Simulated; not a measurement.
# Cs3H4: results and run times by method

Cs3H4 has 7 atoms, and is taken here with a charge of −1 and with spin multiplicity 1. A run at the CCSD(T)/def2-TZVPD level (132 basis functions) needed 20 s, on 4 threads of an AMD EPYC 7B13 (Zen 3), building on an earlier run. Every run below took under a minute.

Neighbour distances: Cs–Cs 4.09 to 4.42 Å, Cs–H 2.82 to 3.36 Å, H–H 0.75 Å. Single points, computed with an electronic-structure code. Settings: def2-TZVPD (132 functions); core potential. Each one ran with 4 threads of an AMD EPYC 7B13 (Zen 3).

| Method | Energy (hartree) | Correlation energy (hartree) | HOMO–LUMO gap (eV) | Wall time | Notes |
| --- | --- | --- | --- | --- | --- |
| PBE-D4 | −62.83472 | – | 0.10 | 2.1 s | no search from other starts; started from an earlier run |
| r²SCAN-D4 | −62.83196 | – | 0.15 | 4.1 s | no search from other starts; started from an earlier run |
| PBE0-D4 | −62.81051 | – | 0.54 | 7.5 s |  |
| CCSD(T) | −62.27005 | −0.47097 | – | 20 s | no frozen orbitals; no search from other starts; started from an earlier run |

No ratio to PBE-D4 is drawn for r²SCAN-D4, PBE0-D4 or CCSD(T), because of different settings or a start from an earlier run. The highest filled level lies above zero in at least one run, where the extra charge is then held only by the finite basis.

The CCSD(T) run was launched with `dft run in.yaml --threads 4 --pin off --events-out ev --progress --plain --max-ram 3916MiB`.

Times are wall-clock times, each measured once on a shared host, where other jobs can slow it. The program was a development build of December 2026, and later builds may differ in speed. Unless noted, its times include a search for a lower state from other starts. Results belong to these settings; their convergence is not shown here.
